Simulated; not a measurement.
# CH3SiSn: results and run times by method

CH3SiSn (SMILES [CH2]1[Si]=[SnH]1) has 6 atoms, and is taken here as neutral and with spin multiplicity 2. A run at the r²SCAN-D4/def2-SVP level (73 basis functions) needed 4.8 s, on 1 thread of an Intel Xeon Platinum 8259CL (Cascade Lake). Every run below took under ten seconds.

Neighbour distances include: Sn–Si 2.66 Å, Sn–C 2.44 Å, Si–C 1.85 Å, Sn–H 1.85 Å. Single points, run with an electronic-structure code. Settings: unrestricted. Each one ran with 1 thread of an Intel Xeon Platinum 8259CL (Cascade Lake).
- r²SCAN-D4 (def2-SVP, 73 functions; no search from other starts; core potential): 4.8 s; energy −543.51365 hartree
- HF (STO-3G, 44 functions): 7.8 s; energy −6287.89980 hartree

No ratio is drawn from the two times, since the runs differ in settings.

The r²SCAN-D4/def2-SVP run was launched with `dft run input.yaml --threads 1 --pin off --max-ram 2610MiB --events-out events.jsonl --progress --plain --runs-dir runs`.

Each time is the wall time of a single run on a shared host, where other jobs can slow it. The program was a development build of December 2026, and later builds may differ in speed. Unless noted, its times include a search for a lower state from other starts. The results hold for the settings shown, and need not be converged.
